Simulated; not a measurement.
What PBE and CCSD(T) cost for Si2NH5O2F2

Si2NH5O2F2 (SMILES O[SiH](F)N[SiH](O)F) has 12 atoms, and is taken here as neutral and with spin multiplicity 1. A run at the CCSD(T)/def2-TZVPP level (309 basis functions) needed 8.5 s, on one NVIDIA H100 GPU and 2 threads of an AMD EPYC 7R13 (Zen 3). Every run below took under ten seconds.

Neighbour distances include: Si–F 1.60 to 1.61 Å, Si–O 1.62 Å, Si–N 1.71 to 1.72 Å, Si–H 1.47 Å. Single points, run with an electronic-structure code. Each run used one NVIDIA H100 GPU and 2 threads of an AMD EPYC 7R13 (Zen 3).

Method     Basis                       Energy (hartree)  Correlation energy (hartree)  HOMO–LUMO gap (eV)  Dipole (D)  Wall time  Notes
PBE-D4     def2-TZVPP (309 functions)  −986.69442        –                             6.66                2.07        5.5 s      also forces
r²SCAN-D4  def2-TZVPP (309 functions)  −987.17964        –                             7.67                2.11        8.0 s      also forces
B3LYP-D4   def2-TZVPP (309 functions)  −987.46814        –                             8.38                2.12        8.5 s      also forces
PBE0-D4    def2-TZVPP (309 functions)  −986.75635        –                             9.01                –           6.0 s
ωB97X-V    def2-TZVPP (309 functions)  −987.18139        –                             13.37               –           8.5 s
B2PLYP     def2-TZVPP (309 functions)  −986.93595        –                             –                   –           7.0 s      15 frozen orbitals
MP2        def2-QZVPP (575 functions)  −985.96078        −1.54188                      –                   –           6.5 s      15 frozen orbitals
CCSD(T)    def2-TZVPP (309 functions)  −985.87067        −1.49107                      –                   –           8.5 s      15 frozen orbitals

No ratio to PBE-D4/def2-TZVPP is drawn for the higher levels, because of different settings or a GPU on a shared host.

The CCSD(T)/def2-TZVPP run was launched with:
    dft run in.yaml --threads 2 --pin off --events-out ev --progress --plain --max-ram 32768MiB --backend cuda --devices 0, --max-vram 18GiB

Times are wall-clock times, each measured once on a host shared with other jobs, which makes it rough. Other jobs may have used the GPU too. The times of the program are those of a development build of December 2026. Unless noted, its times include a search for a lower state from other starts. The results hold for the settings shown, and need not be converged.
